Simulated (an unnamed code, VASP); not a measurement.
# SiO2: results and run times by method

The system is a crystal of composition SiO2. A run at the G₀W₀@PBEsol level (9 atoms, 6×6×2 k mesh) took 16 s in the unnamed code, on one NVIDIA H100 GPU and 2 threads of an AMD EPYC 7R13 (Zen 3).

Cell: 9 atoms, space group P6_222, edges of 5.061, 5.061 and 5.541 Å, angles of 90°, 90° and 120°, 13.66 Å³ per atom. Single points, computed with the unnamed code. Settings: no spin polarisation.

| Method | Basis | k mesh | Gap (eV) | Pressure (GPa) | Largest force (eV/Å) | Wall time | Hardware | Notes |
| --- | --- | --- | --- | --- | --- | --- | --- | --- |
| PBE | PAW, 420 eV | 6×6×4 | 5.72 | 5.0 | 0.249 | 2.1 s | 4 threads, Arm Neoverse V1 | also forces and stress |
| r²SCAN | PAW, 500 eV | 6×6×6 | 6.30 | 0.1 | 0.032 | 9.7 s | 2 threads, AMD EPYC 7R13 (Zen 3) | also forces, stress and bands on a path |
| HSE06 | PAW, 420 eV | 4×4×4 | 7.51 | 0.1 | 0.015 | 19 s | 1 × NVIDIA H100 + 2 threads, AMD EPYC 7R13 (Zen 3) | also forces and stress |
| HSE06 | PAW, 420 eV | 6×6×4 | 7.51 | 0.1 | 0.015 | 56 s | 1 × NVIDIA H100 + 2 threads, AMD EPYC 7R13 (Zen 3) | also forces, stress and bands on a path |
| PBE0 | PAW, 420 eV | 6×6×4 | 8.27 | 0.0 | 0.021 | 55 s | 1 × NVIDIA H100 + 2 threads, AMD EPYC 7R13 (Zen 3) | also forces, stress and bands on a path |
| G₀W₀@PBEsol | PAW, 420 eV | 6×6×2 | 8.44 | – | – | 16 s | 1 × NVIDIA H100 + 2 threads, AMD EPYC 7R13 (Zen 3) | 238 empty bands; screening to 90 eV; contour deformation |

No ratio to PBE is drawn for the higher levels, since the runs differ in hardware and settings. From PBE to HSE06 (6×6×4 mesh) the gap goes from 5.72 to 7.51 eV. The 8.44 eV of G₀W₀@PBEsol is a quasiparticle gap; its starting point has 5.63 eV.

Starting cell: 9 atoms, space group P6_222, edges of 5.061, 5.061 and 5.549 Å, angles of 90°, 90° and 120°, 13.67 Å³ per atom. Relaxation of cell and atoms, run with VASP 6.6.1. Settings: plane waves to 660 eV with PAW (O, Si); a 6×6×4 k mesh; no spin polarisation; r²SCAN. Result: relaxed volume 13.64 Å³/atom, gap 6.30 eV.

Each step of the r²SCAN (VASP) run was launched with `mpirun -np 1 vasp_std > vasp.out`.

Each time is the wall time of a single run on a shared host, where other jobs can slow it. Other jobs may have used the GPU too. The times of the unnamed code are those of a development build of December 2026. Gaps are read on the k mesh, which can miss the band edges. Results belong to these settings; their convergence is not shown here.
